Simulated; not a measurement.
# How long does r²SCAN take for CH3AlBr?

CH3AlBr (SMILES [CH-]1[AlH2-][Br+]1) has 6 atoms, and is taken here with a charge of −1 and with spin multiplicity 1. A run at the r²SCAN-D4/def2-SVPD level (109 basis functions) needed 2.0 s, on 2 threads of an Arm Neoverse V1. Every run below took under ten seconds.

Neighbour distances include: Al–Br 2.45 Å, C–Br 2.26 Å, Al–C 1.92 Å, Al–H 1.60 to 1.61 Å. Single points, run with an electronic-structure code. Each run used 2 threads of an Arm Neoverse V1.

| Method | Basis | Energy (hartree) | Wall time | Notes |
| --- | --- | --- | --- | --- |
| r²SCAN-D4 | def2-SVPD (109 functions) | −2855.98934 | 2.0 s | no search from other starts |
| HF | STO-3G (35 functions) | −2822.60564 | 0.14 s |  |

No cost ratio is given, since the runs differ in settings.

The r²SCAN-D4/def2-SVPD run was launched with `dft run input.yaml --threads 2 --pin off --max-ram 4350MiB --events-out events.jsonl --progress --plain --runs-dir runs`.

Each time is the wall time of a single run on a shared host, where other jobs can slow it. The program was a development build of December 2026, and later builds may differ in speed. Unless noted, its times include a search for a lower state from other starts. The results hold for the settings shown, and need not be converged.
